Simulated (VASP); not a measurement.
# MgCuO: results and run times by method

The system is a crystal of composition MgCuO with a charge of +1 per cell. A run at the r²SCAN level (6 atoms, 10×10×6 k mesh) finished in 9.3 min in VASP, with 1 MPI rank on an AMD EPYC (Zen 5). Every run below took under ten minutes.

Cell: 6 atoms, space group P4/nmm, edges of 3.417, 3.417 and 5.672 Å, angles of 90°, 11.04 Å³ per atom. Single points with forces, stress and fields on a grid, computed with VASP 6.6.1. Settings: no spin polarisation.
- revPBE (plane waves to 600 eV with PAW (Cu, Mg, O); 5×5×3 mesh): 32 s with 1 MPI rank on an AMD EPYC 7R13 (Zen 3); no gap, largest force 2.686 eV/Å
- r²SCAN (plane waves to 660 eV with PAW (Cu, Mg, O); 10×10×6 mesh): 9.3 min with 1 MPI rank on an AMD EPYC (Zen 5); no gap, largest force 2.992 eV/Å

No cost ratio is given, since the runs differ in hardware and settings. The forces show that the atoms are well away from equilibrium. The time of r²SCAN includes a first step with PBE, which took 2.5 min.

Each step of the r²SCAN run was launched with `mpirun -np 1 vasp_std > vasp.out`.

Each time is the wall time of a single run on a shared host, where other jobs can slow it. Results belong to these settings; their convergence is not shown here.
